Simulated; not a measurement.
# InAl3N4: results and run times by method

The system is a periodic cell of composition InAl3N4. A run at the HSE06 level (96 atoms, 1×1×1 k mesh) took 6.0 min, on 7 threads of an Arm Neoverse V2. Every run below took under ten minutes.

Cell: 96 atoms, space group P1, edges of 9.647, 11.136 and 10.340 Å, angles of 90°, 11.57 Å³ per atom. Single point with forces, populations and analysis of states, computed with an electronic-structure code. Settings: plane waves to 420 eV with PAW; a 1×1×1 k mesh; no spin polarisation. HSE06 took 6.0 min on 7 threads of an Arm Neoverse V2. Result: gap 3.65 eV, largest force 0.201 eV/Å.

Starting cell: 96 atoms, space group P1, edges of 9.659, 11.153 and 10.332 Å, angles of 90°, 11.59 Å³ per atom. Relaxation of the atoms and part of the cell, run with an electronic-structure code. Further output: populations. Settings: plane waves to 420 eV with PAW; a 1×1×1 shifted k mesh; no spin polarisation; symmetry off. PBEsol took 1.7 min on 7 threads of an Arm Neoverse V2. Result: relaxed volume 11.57 Å³/atom, gap 3.15 eV.

Times are wall-clock times, each measured once on a host shared with other jobs, which makes it rough. The times of the program are those of a development build of December 2026. Gaps are read on the k mesh, which can miss the band edges. Results belong to these settings; their convergence is not shown here.
